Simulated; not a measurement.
# What PBEsol and HSE06 cost for AuGa32As32

The system is a supercell of composition AuGa32As32. A run at the HSE06 level (65 atoms, 1×1×1 shifted k mesh) finished in 2.9 min, on one NVIDIA H100 GPU and 5 threads of an AMD EPYC 7R13 (Zen 3). Every run below took under five minutes.

Cell: 65 atoms, edges of 11.320 Å, angles of 90°, 22.32 Å³ per atom. Single point with forces, populations, fields on a grid and analysis of states, computed with an electronic-structure code. Settings: plane waves to 420 eV with PAW; a 1×1×1 shifted k mesh; spin-polarised; symmetry off. HSE06 took 2.9 min on one NVIDIA H100 GPU and 5 threads of an AMD EPYC 7R13 (Zen 3). Result: largest force 0.080 eV/Å.

At one k point in this cell, the results of HSE06 may be off.

Starting cell: 65 atoms, edges of 11.320 Å, angles of 90°, 22.32 Å³ per atom. Its atoms' positions may differ from those above. Relaxation of the atoms, run with an electronic-structure code. Further output: populations. Settings: plane waves to 420 eV with PAW; a 1×1×1 shifted k mesh; spin-polarised; symmetry off. PBEsol took 17 s on one NVIDIA H100 GPU and 5 threads of an AMD EPYC 7R13 (Zen 3). Result: gap 0.08 eV, net moment 0.96 μB.

The HSE06 run was launched with `dft run in.yaml --threads 5 --pin off --max-ram 61750MiB --runs-dir r --events-out ev --progress --plain --backend cuda --devices 0, --max-vram 37GiB`.

Each time is the wall time of a single run on a shared host, where other jobs can slow it. Other jobs may have used the GPU too. The program was a development build of December 2026, and later builds may differ in speed. With spin, its times can include a search for a lower state. Gaps lie between the cell's highest filled and lowest empty level on the k mesh. Results belong to these settings; their convergence is not shown here.
